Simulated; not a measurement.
# C2H8NO2Sc: results and run times by method

C2H8NO2Sc has 14 atoms, and is taken here as neutral and with spin multiplicity 3, which need not be its ground state. A run at the B97/def2-TZVP level (248 basis functions) needed 4.8 min, on 4 threads of an Arm Neoverse V1. Every run below took under five minutes.

Neighbour distances include: Sc–O 1.84 to 1.92 Å, Sc–N 2.02 Å, Sc–C 2.99 to 3.03 Å, C–N 1.36 to 1.45 Å. The geometry need not be a minimum. Single point, run with an electronic-structure code. Settings: def2-SVP (141 functions); unrestricted. ωB97X-V took 30 s on 4 threads of an Arm Neoverse V1. Result: energy −1046.42824 hartree.

Another geometry was used too. Neighbour distances include: Sc–O 1.87 to 2.18 Å, Sc–N 1.90 Å, Sc–C 2.98 Å, C–N 1.44 Å. No bond of normal length joins CH5NO2Sc and CH3, which come within 1.87 Å. The geometry need not be a minimum. Single point with forces, computed with an electronic-structure code. Settings: def2-TZVP (248 functions); unrestricted. B97 took 4.8 min on 4 threads of an Arm Neoverse V1. Result: energy −1046.69536 hartree, dipole 6.68 D.

The B97/def2-TZVP run was launched with `dft run in.yaml --threads 4 --pin off --events-out ev --progress --plain --max-ram 11315MiB`.

Each time is the wall time of a single run on a shared host, where other jobs can slow it. The times of the program are those of a development build of December 2026. Unless noted, its times include a search for a lower state from other starts. Results belong to these settings; their convergence is not shown here.
